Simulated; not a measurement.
# KCu4Se3 at 2 levels of theory: results, times and hardware

The system is a crystal of composition KCu4Se3. A run at the r²SCAN level (8 atoms, 10×10×4 k mesh) took 51 s, on 2 threads of an Arm Neoverse V1. Every run below took under a minute.

Cell: 8 atoms, space group P4/mmm, edges of 4.019, 4.019 and 9.720 Å, angles of 90°, 19.62 Å³ per atom. Single points with forces and stress, run with an electronic-structure code. Settings: a 10×10×4 k mesh; no spin polarisation. Each one ran with 2 threads of an Arm Neoverse V1.

| Method | Basis | Gap (eV) | Pressure (GPa) | Largest force (eV/Å) | Wall time | Notes |
| --- | --- | --- | --- | --- | --- | --- |
| PBE | PAW, 420 eV | none | 1.2 | 0.095 | 34 s | also populations and fields on a grid |
| r²SCAN | PAW, 500 eV | none | −0.8 | 0.123 | 51 s |  |

No cost ratio is given, since the runs differ in settings.

The r²SCAN run was launched with `dft run input.yaml --threads 2 --pin off --max-ram 5120MiB --backend cpu --events-out ev --progress --plain --runs-dir out`.

Times are wall-clock times, each measured once on a shared host, where other jobs can slow it. The times of the program are those of a development build of December 2026. The results hold for the settings shown, and need not be converged.
